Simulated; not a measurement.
# CH7AlSi: results and run times by method

CH7AlSi has 10 atoms, and is taken here as neutral and with spin multiplicity 3, which need not be its ground state. A run at the PBE0-D4/def2-TZVP level (147 basis functions) finished in 8.0 s, on 4 threads of an Arm Neoverse V1.

Neighbour distances include: Si–C 1.87 Å, Al–C 1.95 Å, Si–H 1.49 Å, Al–H 1.59 Å. Single points, computed with an electronic-structure code. Settings: def2-TZVP (147 functions); unrestricted; no search from other starts. Each run used 4 threads of an Arm Neoverse V1.
- PBE-D4 (started from an earlier run): 2.6 s; energy −573.72962 hartree
- r²SCAN-D4 (started from an earlier run): 6.5 s; energy −573.99823 hartree
- PBE0-D4: 8.0 s; energy −573.78428 hartree

No ratio to PBE-D4 is drawn for r²SCAN-D4 or PBE0-D4, because of different settings or a start from an earlier run.

The PBE0-D4 run was launched with `dft run in.yaml --threads 4 --pin off --events-out ev --progress --plain --max-ram 3916MiB`.

Times are wall-clock times, each measured once on a host shared with other jobs, which makes it rough. The program was a development build of December 2026, and later builds may differ in speed. The results hold for the settings shown, and need not be converged.
